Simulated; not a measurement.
# Timings for LiInSi2O6: PBE and r²SCAN

The system is a crystal of composition LiInSi2O6. A run at the r²SCAN level (20 atoms, 4×4×5 k mesh) took 1.8 min, on 1 thread of an Arm Neoverse V1. Every run below took under five minutes.

Cell: 20 atoms, space group C2/c, edges of 6.789, 6.789 and 5.452 Å, angles of 105.2°, 105.2° and 85.5°, 11.70 Å³ per atom. Single points with forces, stress, populations and field gradients, computed with an electronic-structure code. Settings: a 4×4×5 k mesh; no spin polarisation. Hardware for each run: 1 thread of an Arm Neoverse V1.

| Method | Basis | Gap (eV) | Pressure (GPa) | Largest force (eV/Å) | Wall time |
| --- | --- | --- | --- | --- | --- |
| PBE | PAW, 420 eV | 3.63 | 0.1 | 0.082 | 61 s |
| r²SCAN | PAW, 500 eV | 4.27 | −5.6 | 0.322 | 1.8 min |

No ratio is drawn from the two times, since the runs differ in settings.

The r²SCAN run was launched with `dft run input.yaml --threads 1 --pin off --max-ram 2560MiB --backend cpu --events-out ev --progress --plain --runs-dir out`.

Each time is the wall time of a single run on a host shared with other jobs, which makes it rough. The program was a development build of December 2026, and later builds may differ in speed. Gaps are read on the k mesh, which can miss the band edges. Results belong to these settings; their convergence is not shown here.
